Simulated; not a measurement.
CH3NaSi: results and run times by method

CH3NaSi has 6 atoms, and is taken here as neutral and with spin multiplicity 1. A run at the r²SCAN-D4/def2-SVP level (62 basis functions) needed 0.96 s, on 2 threads of an Arm Neoverse V2. Every run below took under ten seconds.

Neighbour distances: Na–Si 2.72 Å, Si–C 1.71 Å, Na–C 2.32 Å, C–H 1.09 Å. No bond of normal length joins CHNaSi, H and H, which come within 0.79 Å. Single points, computed with an electronic-structure code. Each one ran with 2 threads of an Arm Neoverse V2.

Method     Basis                    Energy (hartree)  Wall time  Notes
r²SCAN-D4  def2-SVP (62 functions)  −491.31268        0.96 s     no search from other starts
HF         STO-3G (26 functions)    −484.35458        0.08 s

No ratio is drawn from the two times, since the runs differ in settings.

The r²SCAN-D4/def2-SVP run was launched with:
    dft run input.yaml --threads 2 --pin off --max-ram 4350MiB --events-out events.jsonl --progress --plain --runs-dir runs

Each time is the wall time of a single run on a host shared with other jobs, which makes it rough. The times of the program are those of a development build of December 2026. Unless noted, its times include a search for a lower state from other starts. Results belong to these settings; their convergence is not shown here.
